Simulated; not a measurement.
# The cost of calculations on C6H4F6O2Zn

C6H4F6O2Zn (SMILES [CH3][Zn-]1[O]C(C(F)(F)F)=CC(C(F)(F)F)=[O+]1) has 19 atoms, and is taken here as neutral and with spin multiplicity 3, which need not be its ground state. A run at the PBE-QIDH/def2-TZVPD level (629 basis functions) needed 9.5 s, on one NVIDIA H100 GPU and 11 threads of an AMD EPYC 7R13 (Zen 3). Every run below took under a minute.

Neighbour distances include: Zn–O 1.98 Å, Zn–C 1.94 Å, C–F 1.33 Å, C–O 1.25 Å. Single points, computed with an electronic-structure code. Settings: unrestricted. Hardware for each run: one NVIDIA H100 GPU and 11 threads of an AMD EPYC 7R13 (Zen 3).
- HSE06-D4 (ANO-RCC-VTZP, 535 functions): 11 s; energy −2776.33337 hartree
- PBE-QIDH (def2-TZVPD, 629 functions; 19 frozen orbitals): 9.5 s; energy −2758.75876 hartree

No cost ratio is given, since the runs differ in settings.

The PBE-QIDH/def2-TZVPD run was launched with `dft run in.yaml --threads 11 --pin off --events-out ev --progress --plain --max-ram 110592MiB --backend cuda --devices 0, --max-vram 75GiB`.

Each time is the wall time of a single run on a host shared with other jobs, which makes it rough. The program was a development build of December 2026, and later builds may differ in speed. Unless noted, its times include a search for a lower state from other starts. Results belong to these settings; their convergence is not shown here.
